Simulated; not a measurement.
# The cost of calculations on SnSiH4O

SnSiH4O (SMILES O[SiH]=[SnH2]) has 7 atoms, and is taken here as neutral and with spin multiplicity 1. A run at the r²SCAN-D4/def2-SVP level (78 basis functions) took 2.3 s, on 1 thread of an Arm Neoverse V1. Every run below took under ten seconds.

Neighbour distances include: Sn–Si 2.55 Å, Si–O 1.61 Å, Sn–H 1.78 to 1.81 Å, Si–H 1.48 Å. Single points, computed with an electronic-structure code. Each run used 1 thread of an Arm Neoverse V1.

| Method | Basis | Energy (hartree) | Wall time | Notes |
| --- | --- | --- | --- | --- |
| r²SCAN-D4 | def2-SVP (78 functions) | −581.24683 | 2.3 s | no search from other starts; core potential |
| HF | STO-3G (45 functions) | −6324.96703 | 0.56 s |  |

No cost ratio is given, since the runs differ in settings.

The r²SCAN-D4/def2-SVP run was launched with `dft run input.yaml --threads 1 --pin off --max-ram 2610MiB --events-out events.jsonl --progress --plain --runs-dir runs`.

Times are wall-clock times, each measured once on a host shared with other jobs, which makes it rough. The program was a development build of December 2026, and later builds may differ in speed. Unless noted, its times include a search for a lower state from other starts. The results hold for the settings shown, and need not be converged.
